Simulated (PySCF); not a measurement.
# Timings for YbH2S2: PBE, B3LYP and more

YbH2S2 has 5 atoms, and is taken here as neutral and with spin multiplicity 1. A run at the B3LYP level (127 basis functions) finished in 7.4 s in PySCF, on 2 threads of an Arm Neoverse V1, building on an earlier run.

Neighbour distances: Yb–S 2.69 Å, S–H 1.35 Å. Single points with forces, computed with PySCF 2.14.0. Settings: Yb lcecp-0-SVP with ECP60, S def2-SVP, H def2-SVP (77 functions); density fitting; 14 f electrons in the core, outside the multiplicity; started from an earlier run. Each one ran with 2 threads of an Arm Neoverse V1.

| Method | Energy (hartree) | HOMO–LUMO gap (eV) | Dipole (D) | Wall time |
| --- | --- | --- | --- | --- |
| PBE | −830.06781 | 2.37 | 3.94 | 3.5 s |
| HF | −828.67140 | 8.50 | 4.95 | 1.7 s |

No ratio is drawn from the two times, because of a start from an earlier run.

Another geometry was used too. Neighbour distances: Yb–S 2.61 Å, S–H 1.36 Å. Single point with forces, computed with PySCF 2.14.0. Settings: Yb def2-SVP with ECP28, S def2-SVP, H def2-SVP (127 functions); density fitting; started from an earlier run. B3LYP took 7.4 s on 2 threads of an Arm Neoverse V1. Result: energy −1956.76664 hartree, HOMO–LUMO gap 3.03 eV, dipole 6.24 D.

The B3LYP run was launched with `OMP_NUM_THREADS=2 python run.py`.

Each time is the wall time of a single run on a host shared with other jobs, which makes it rough. Results belong to these settings; their convergence is not shown here.
